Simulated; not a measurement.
# Timings for CHBSi2: HF and r²SCAN

CHBSi2 (SMILES [CH][B][Si][Si]) has 5 atoms, and is taken here as neutral and with spin multiplicity 3, which need not be its ground state. A run at the r²SCAN-D4/def2-SVP level (69 basis functions) needed 6.3 s, on 1 thread of an Intel Xeon at 2.5 GHz (Skylake/Cascade Lake). Every run below took under a minute.

Neighbour distances: Si–Si 2.18 Å, B–Si 1.87 Å, B–C 1.33 Å, C–H 1.06 Å. Single points, run with an electronic-structure code. Settings: unrestricted. Each run used 1 thread of an Intel Xeon at 2.5 GHz (Skylake/Cascade Lake).

| Method | Basis | Energy (hartree) | Wall time | Notes |
| --- | --- | --- | --- | --- |
| r²SCAN-D4 | def2-SVP (69 functions) | −642.01388 | 6.3 s | no search from other starts |
| HF | STO-3G (29 functions) | −633.27578 | 17 s |  |

No ratio is drawn from the two times, since the runs differ in settings. ⟨S²⟩ of the unrestricted determinant reaches 2.85, against 2.00 for a pure spin state. A busy host probably lengthened the run of HF/STO-3G.

The r²SCAN-D4/def2-SVP run was launched with `dft run input.yaml --threads 1 --pin off --max-ram 2610MiB --events-out events.jsonl --progress --plain --runs-dir runs`.

Each time is the wall time of a single run on a shared host, where other jobs can slow it. The times of the program are those of a development build of December 2026. Unless noted, its times include a search for a lower state from other starts. Results belong to these settings; their convergence is not shown here.
